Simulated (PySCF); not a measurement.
# The cost of calculations on C8H16Si

C8H16Si (SMILES C1CCC(C2C[SiH2]C2)C1) has 25 atoms, and is taken here as neutral and with spin multiplicity 1. An NMR calculation at the PBE0/pcSseg-1 level (240 basis functions) needed 46 s in PySCF, on 1 thread of an Arm Neoverse V2.

Neighbour distances: Si–C 1.89 Å, C–C 1.52 to 1.56 Å, Si–H 1.50 Å, C–H 1.10 to 1.11 Å. NMR calculations, computed with PySCF 2.14.0 (with in-house routines). Settings: pcSseg-1 (240 functions); density fitting. Hardware for each run: 1 thread of an Arm Neoverse V2.

| Method | Mean C shielding (ppm) | Mean H shielding (ppm) | HOMO–LUMO gap (eV) | Wall time | Notes |
| --- | --- | --- | --- | --- | --- |
| KT2 | 149.2 | 29.33 | 6.23 | 68 s |  |
| PBE0 | 152.3 | 29.53 | 8.36 | 46 s | also field gradients |

No ratio is drawn from the two times, since the runs differ in settings.

Times are wall-clock times, each measured once on a host shared with other jobs, which makes it rough. Results belong to these settings; their convergence is not shown here.
